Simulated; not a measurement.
# How long does CCSD(T) take for Sr2O2?

Sr2O2 has 4 atoms, and is taken here as neutral and with spin multiplicity 5, which need not be its ground state. A run at the CCSD(T)/def2-TZVPP level (142 basis functions) took 45 s, on 4 threads of an Arm Neoverse V2, building on an earlier run.

Neighbour distances: Sr–Sr 4.21 Å, Sr–O 2.35 Å. Single points, computed with an electronic-structure code. Settings: unrestricted; core potential; started from an earlier run. Hardware for each run: 4 threads of an Arm Neoverse V2.

| Method | Basis | Energy (hartree) | Correlation energy (hartree) | Wall time | Notes |
| --- | --- | --- | --- | --- | --- |
| LDA | def2-TZVP (128 functions) | −210.61999 | – | 1.0 s | no search from other starts |
| PBE-D4 | def2-TZVP (128 functions) | −211.74876 | – | 2.0 s | no search from other starts |
| B97M-V | def2-TZVP (128 functions) | −211.87697 | – | 24 s | no search from other starts |
| r²SCAN-D4 | def2-TZVP (128 functions) | −211.85119 | – | 16 s | no search from other starts |
| LC-ωPBE | def2-TZVP (128 functions) | −211.81974 | – | 6.0 s | no search from other starts |
| PBE0-D4 | def2-TZVP (128 functions) | −211.71042 | – | 15 s |  |
| r²SCAN0-D4 | def2-TZVP (128 functions) | −211.77710 | – | 13 s | no search from other starts |
| B2PLYP | def2-TZVP (128 functions) | −211.62974 | – | 11 s | 2 frozen orbitals; no search from other starts |
| MP2 | def2-TZVP (128 functions) | −211.22273 | −0.70053 | 2.1 s | 2 frozen orbitals; no search from other starts |
| RPA@PBE | def2-TZVP (128 functions) | −211.63746 | −1.23995 | 3.2 s | 2 frozen orbitals; no search from other starts |
| CCSD(T) | def2-TZVPP (142 functions) | −211.38920 | −0.86492 | 45 s | 2 frozen orbitals; no search from other starts |

No ratio to PBE-D4/def2-TZVP is drawn for the higher levels, because of different settings or a start from an earlier run. The T1 diagnostic reaches 0.059, so coupled cluster is less dependable here than usual.

The CCSD(T)/def2-TZVPP run was launched with `dft run in.yaml --threads 4 --pin off --events-out ev --progress --plain --max-ram 3916MiB`.

Each time is the wall time of a single run on a host shared with other jobs, which makes it rough. The times of the program are those of a development build of December 2026. Unless noted, its times include a search for a lower state from other starts. Results belong to these settings; their convergence is not shown here.
